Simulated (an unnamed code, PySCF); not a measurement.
# C6H6O2 at 13 levels of theory: results, times and hardware

C6H6O2 (SMILES Oc1ccc(O)cc1) has 14 atoms, and is taken here as neutral and with spin multiplicity 1. A run at the CCSD(T)/def2-TZVPP level (332 basis functions) finished in 8.5 s in the unnamed code, on one NVIDIA H100 GPU and 2 threads of an AMD EPYC 7R13 (Zen 3).

Neighbour distances: C–O 1.36 Å, C–C 1.39 Å, O–H 0.96 Å, C–H 1.08 to 1.09 Å. Single points, run with the unnamed code. Hardware for each run: one NVIDIA H100 GPU and 2 threads of an AMD EPYC 7R13 (Zen 3).

| Method | Basis | Energy (hartree) | Correlation energy (hartree) | HOMO–LUMO gap (eV) | Wall time | Notes |
| --- | --- | --- | --- | --- | --- | --- |
| LDA | def2-TZVPP (332 functions) | −379.65686 | – | 3.64 | 1.8 s |  |
| revPBE-D4 | def2-TZVPP (332 functions) | −382.77941 | – | 3.71 | 2.5 s |  |
| B97M-V | def2-TZVPP (332 functions) | −382.81580 | – | 4.08 | 3.2 s |  |
| r²SCAN-D4 | def2-TZVPP (332 functions) | −382.64432 | – | 4.01 | 2.8 s | also forces |
| HSE06-D4 | def2-TZVPP (332 functions) | −382.40200 | – | 4.84 | 3.2 s |  |
| PBE0-D4 | def2-TZVPP (332 functions) | −382.42225 | – | 5.61 | 2.3 s |  |
| r²SCAN0-D4 | def2-TZVPP (332 functions) | −382.59380 | – | 5.81 | 3.3 s |  |
| PBE-QIDH | def2-TZVPP (332 functions) | −382.34779 | – | – | 3.1 s | 8 frozen orbitals |
| MP2 | def2-QZVPP (636 functions) | −382.10146 | −1.51477 | – | 4.8 s | 8 frozen orbitals |
| RPA@PBE | def2-TZVPP (332 functions) | −382.68572 | −2.19191 | – | 4.1 s | 8 frozen orbitals |
| CCSD(T) | def2-TZVPP (332 functions) | −382.07419 | −1.50396 | – | 8.5 s | 8 frozen orbitals |

No ratio to LDA/def2-TZVPP is drawn for the higher levels, because of different settings or a GPU on a shared host.

Another geometry was used too. Neighbour distances: C–O 1.36 Å, C–C 1.38 to 1.39 Å, O–H 0.96 Å, C–H 1.08 Å. NMR calculations, run with PySCF 2.14.0 (with in-house routines). Settings: density fitting.

| Method | Basis | Mean C shielding (ppm) | Mean H shielding (ppm) | HOMO–LUMO gap (eV) | Hardware | Notes |
| --- | --- | --- | --- | --- | --- | --- |
| revPBE | ANO-RCC-VDZP (142 functions) | 63.7 | 25.50 | 3.86 | 1 thread, Arm Neoverse V1 | continuum solvent, chloroform; also field gradients and a triplet excitation |
| PBE0 | pcSseg-1 (166 functions) | 55.1 | 25.87 | 5.66 | 1 thread, AMD EPYC |  |

The CCSD(T)/def2-TZVPP run was launched with `dft run in.yaml --threads 2 --pin off --events-out ev --progress --plain --max-ram 22528MiB --backend cuda --devices 0, --max-vram 18GiB`.

Times are wall-clock times, each measured once on a host shared with other jobs, which makes it rough. Other jobs may have used the GPU too. The unnamed code was a development build of December 2026, and later builds may differ in speed. Unless noted, its times include a search for a lower state from other starts. Results belong to these settings; their convergence is not shown here.
